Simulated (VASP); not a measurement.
# Timings for S: PBE and r²SCAN

The system is a crystal of composition S. A run at the r²SCAN level (3 atoms, 6×6×6 k mesh) took 85 s in VASP, with 1 MPI rank on an Intel Xeon 6975P-C (Granite Rapids). Every run below took under ten minutes.

Cell: 3 atoms, space group P6/mmm, edges of 5.666, 5.666 and 3.473 Å, angles of 90°, 90° and 120°, 32.18 Å³ per atom. Single points with forces, stress and fields on a grid, computed with VASP 6.6.1. Settings: plane waves to 520 eV with PAW (S); a 6×6×6 k mesh; no spin polarisation.
- PBE: 23 s with 1 MPI rank on an AMD EPYC 9R45 (Zen 5); no gap, pressure −10.8 GPa
- r²SCAN: 85 s with 1 MPI rank on an Intel Xeon 6975P-C (Granite Rapids); no gap, pressure −11.8 GPa

No cost ratio is given, since the runs differ in hardware and settings. The time of r²SCAN includes a first step with PBE, which took 14 s.

Starting cell: 1 atom, space group P6/mmm, edges of 3.627, 3.627 and 2.084 Å, angles of 90°, 90° and 120°, 23.75 Å³ per atom. Relaxation of cell and atoms, run with VASP 6.6.1. Settings: plane waves to 600 eV with PAW (S); an 18×18×26 k mesh; no spin polarisation. r²SCAN took 8.1 min with 1 MPI rank on an Intel Xeon 6975P-C (Granite Rapids). Result: relaxed volume 23.69 Å³/atom, no gap.

The time of r²SCAN includes a first step with PBE, which took 24 s. A busy host probably lengthened the run of r²SCAN.

Each step of the r²SCAN (single point) run was launched with `mpirun -np 1 vasp_std > vasp.out`.

Each time is the wall time of a single run on a host shared with other jobs, which makes it rough. The results hold for the settings shown, and need not be converged.
